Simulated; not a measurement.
# What B3LYP and PBE0 cost for AlHBrF3

AlHBrF3 has 6 atoms, and is taken here as neutral and with spin multiplicity 1. A geometry optimisation at the PBE0-D4/def2-SVP level (97 basis functions) finished in 43 s, on 4 threads of an Arm Neoverse N1. Every run below took under a minute.

Neighbour distances at the start: Al–F 1.64 to 1.72 Å, Br–H 1.48 Å. No bond of normal length joins AlF3 and HBr, which come within 2.18 Å. Geometry optimisation, run with an electronic-structure code. Settings: def2-SVP (97 functions); unrestricted. PBE0-D4 took 43 s on 4 threads of an Arm Neoverse N1. Result: energy −3115.62753 hartree, dipole 3.62 D.

Neighbour distances at the start: Al–F 1.65 to 1.67 Å, Br–H 1.50 Å. No bond of normal length joins AlF3 and HBr, which come within 2.12 Å. Geometry optimisation, computed with an electronic-structure code. Settings: def2-SVP (97 functions). B3LYP took 28 s on 2 threads of an Arm Neoverse V2. Result: energy −3116.36814 hartree, dipole 3.53 D.

The PBE0-D4 run was launched with `dft run input.yaml --threads 4 --pin off --max-ram 5120MiB --backend cpu --events-out ev --progress --plain --runs-dir out`.

Times are wall-clock times, each measured once on a shared host, where other jobs can slow it. The times of the program are those of a development build of December 2026. Unless noted, its times include a search for a lower state from other starts. The results hold for the settings shown, and need not be converged.
